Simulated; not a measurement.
# C4H9Cl2Ga: results and run times by method

C4H9Cl2Ga has 16 atoms, and is taken here as neutral and with spin multiplicity 1. A run at the CCSD(T)/def2-SVP level (169 basis functions) took 96 s, on 4 threads of an Intel Xeon at 2.5 GHz, building on an earlier run. Every run below took under five minutes.

Neighbour distances: Ga–Cl 2.15 Å, Ga–C 1.98 Å, C–C 1.53 Å, C–H 1.10 to 1.11 Å. Single points, run with an electronic-structure code. Settings: no search from other starts. Each run used 4 threads of an Intel Xeon at 2.5 GHz.

| Method | Basis | Energy (hartree) | Correlation energy (hartree) | HOMO–LUMO gap (eV) | Dipole (D) | Wall time | Notes |
| --- | --- | --- | --- | --- | --- | --- | --- |
| PBE-D4 | def2-TZVP (300 functions) | −3002.42722 | – | 4.74 | – | 8.5 s | started from an earlier run |
| r²SCAN-D4 | def2-TZVP (300 functions) | −3003.14305 | – | 5.17 | – | 15 s | started from an earlier run |
| HF | STO-3G (65 functions) | −2965.06339 | – | 12.64 | – | 2.0 s |  |
| CAM-B3LYP-D4 | def2-TZVP (300 functions) | −3003.37063 | – | 8.88 | – | 22 s | started from an earlier run |
| PBE0-D4 | def2-TZVP (300 functions) | −3002.57060 | – | 6.67 | 3.23 | 24 s | started from an earlier run; also forces |
| ωB97M-V | def2-TZVP (300 functions) | −3003.06698 | – | 10.48 | – | 41 s | started from an earlier run |
| PBE-QIDH | def2-TZVP (300 functions) | −3002.02685 | – | – | – | 32 s | 23 frozen orbitals; started from an earlier run |
| MP2 | def2-TZVP (300 functions) | −3000.44203 | −1.27512 | – | – | 21 s | 23 frozen orbitals; started from an earlier run |
| RPA@PBE | def2-TZVP (300 functions) | −3001.15550 | −2.08009 | – | – | 27 s | 23 frozen orbitals; started from an earlier run |
| CCSD(T) | def2-SVP (169 functions) | −2999.59259 | −1.15310 | – | – | 96 s | 23 frozen orbitals; started from an earlier run |

No ratio to PBE-D4/def2-TZVP is drawn for the higher levels, because of different settings or a start from an earlier run.

Neighbour distances at the start: Ga–Cl 2.12 Å, Ga–C 2.12 Å, C–C 1.52 to 1.53 Å, C–H 1.09 Å. Geometry optimisations, run with an electronic-structure code. Settings: def2-SVP (169 functions); no search from other starts.

| Method | Energy (hartree) | HOMO–LUMO gap (eV) | Dipole (D) | Wall time | Hardware |
| --- | --- | --- | --- | --- | --- |
| r²SCAN-D4 | −3002.41646 | 5.29 | 3.20 | 26 s | 4 threads, Arm Neoverse V1 |
| PBE0-D4 | −3001.84301 | 6.76 | 3.12 | 35 s | 4 threads, Intel Xeon at 2.5 GHz |

No ratio is drawn from the two times, since the runs differ in hardware.

The CCSD(T)/def2-SVP run was launched with `dft run in.yaml --threads 4 --pin off --events-out ev --progress --plain --max-ram 4787MiB`.

Each time is the wall time of a single run on a host shared with other jobs, which makes it rough. The times of the program are those of a development build of December 2026. Results belong to these settings; their convergence is not shown here.
